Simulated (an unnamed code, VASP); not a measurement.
# PBEsol and r²SCAN for PbF2

The system is a crystal of composition PbF2. A relaxation of cell and atoms at the r²SCAN+rVV10 level (3 atoms, 12×12×4 k mesh) finished in 80 s in the unnamed code, on 2 threads of an Intel Xeon Platinum 8375C (Ice Lake).

Starting cell: 3 atoms, space group P-6m2, edges of 3.676, 3.676 and 6.368 Å, angles of 90°, 90° and 120°, 24.85 Å³ per atom. Relaxation of cell and atoms, run with the unnamed code. Settings: plane waves to 500 eV with PAW; a 12×12×4 k mesh; no spin polarisation. r²SCAN+rVV10 took 80 s on 2 threads of an Intel Xeon Platinum 8375C (Ice Lake). Result: relaxed volume 21.78 Å³/atom, gap 3.66 eV.

The cell is the same as at the start above. Single point with forces and stress, computed with VASP 6.6.1. Settings: plane waves to 520 eV with PAW (F, Pb_d); a 9×9×2 k mesh; no spin polarisation; PBEsol. Result: gap 3.46 eV, pressure −0.1 GPa.

The r²SCAN+rVV10 run was launched with `dft run input.yaml --threads 2 --pin off --max-ram 2211MiB --backend cpu --events-out ev --progress --plain --runs-dir out`.

Each time is the wall time of a single run on a shared host, where other jobs can slow it. The times of the unnamed code are those of a development build of December 2026. Gaps are read on the k mesh, which can miss the band edges. The results hold for the settings shown, and need not be converged.
